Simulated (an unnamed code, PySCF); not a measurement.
# Timings for C3H7ClOSi: PBE, CCSD(T) and more

C3H7ClOSi (SMILES Cl[SiH2]OC1CC1) has 13 atoms, and is taken here as neutral and with spin multiplicity 1. A run at the CCSD(T)/def2-SVP level (127 basis functions) finished in 20 s in the unnamed code, on 2 threads of an Intel Xeon at 2.7 GHz.

Neighbour distances include: Si–Cl 2.08 Å, Si–O 1.65 Å, C–O 1.39 Å, C–C 1.49 to 1.51 Å. NMR calculations, computed with PySCF 2.14.0 (with in-house routines). Settings: pcSseg-1 (151 functions); density fitting. Each run used 1 thread of an Arm Neoverse V2.

| Method | Mean C shielding (ppm) | Mean H shielding (ppm) | HOMO–LUMO gap (eV) |
| --- | --- | --- | --- |
| KT3 | 159.2 | 28.88 | 6.21 |
| PBE | 156.0 | 28.66 | 6.14 |
| B3LYP | 156.6 | 28.97 | 7.98 |
| PBE0 | 162.1 | 28.83 | 8.42 |
| ωB97X-D | 162.2 | 28.98 | 12.12 |

No ratio to PBE is drawn for B3LYP, PBE0 or ωB97X-D, because of possibly different loads on the hosts.

Another geometry was used too. Neighbour distances include: Si–Cl 2.08 Å, Si–O 1.66 Å, C–O 1.40 Å, C–C 1.49 to 1.51 Å. Single points, run with the unnamed code. Each one ran with 2 threads of an Intel Xeon at 2.7 GHz.

| Method | Basis | Energy (hartree) | Correlation energy (hartree) | Wall time | Notes |
| --- | --- | --- | --- | --- | --- |
| MP2 | def2-TZVPP (306 functions) | −942.17704 | −1.04595 | 11 s | 14 frozen orbitals |
| CCSD(T) | def2-SVP (127 functions) | −941.55456 | −0.90922 | 20 s | 14 frozen orbitals |

No cost ratio is given, since the runs differ in settings.

Another geometry was used too. Neighbour distances include: Si–Cl 2.02 Å, Si–O 1.61 Å, C–O 1.39 Å, C–C 1.49 to 1.50 Å. Single point, computed with the unnamed code. Settings: def2-SVP (127 functions); no search from other starts. r²SCAN-D4 took 2.9 s on 2 threads of an Intel Xeon at 2.7 GHz. Result: energy −942.94519 hartree.

The CCSD(T)/def2-SVP run was launched with `dft run input.yaml --threads 2 --pin off --max-ram 4350MiB --events-out events.jsonl --progress --plain --runs-dir runs`.

Times are wall-clock times, each measured once on a shared host, where other jobs can slow it. The unnamed code was a development build of December 2026, and later builds may differ in speed. Unless noted, its times include a search for a lower state from other starts. Results belong to these settings; their convergence is not shown here.
